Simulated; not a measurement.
# C2H7MoNO2 at 2 levels of theory: results, times and hardware

C2H7MoNO2 has 13 atoms, and is taken here as neutral and with spin multiplicity 3, which need not be its ground state. A run at the r²SCAN-D4/def2-SVP level (136 basis functions) needed 11 s, on 2 threads of an Arm Neoverse V2.

Neighbour distances include: Mo–O 1.75 Å, Mo–N 1.75 Å, Mo–C 1.90 Å, C–N 1.41 Å. No bond of normal length joins C2H5MoNO and H2O, which come within 2.45 Å. Single points, run with an electronic-structure code. Settings: unrestricted. Each one ran with 2 threads of an Arm Neoverse V2.
- r²SCAN-D4 (def2-SVP, 136 functions; no search from other starts; core potential): 11 s; energy −353.36882 hartree
- HF (STO-3G, 59 functions): 16 s; energy −4216.15760 hartree

No cost ratio is given, since the runs differ in settings. ⟨S²⟩ of the unrestricted determinant reaches 3.26, against 2.00 for a pure spin state.

The r²SCAN-D4/def2-SVP run was launched with `dft run input.yaml --threads 2 --pin off --max-ram 6090MiB --events-out events.jsonl --progress --plain --runs-dir runs`.

Times are wall-clock times, each measured once on a shared host, where other jobs can slow it. The times of the program are those of a development build of December 2026. Unless noted, its times include a search for a lower state from other starts. Results belong to these settings; their convergence is not shown here.
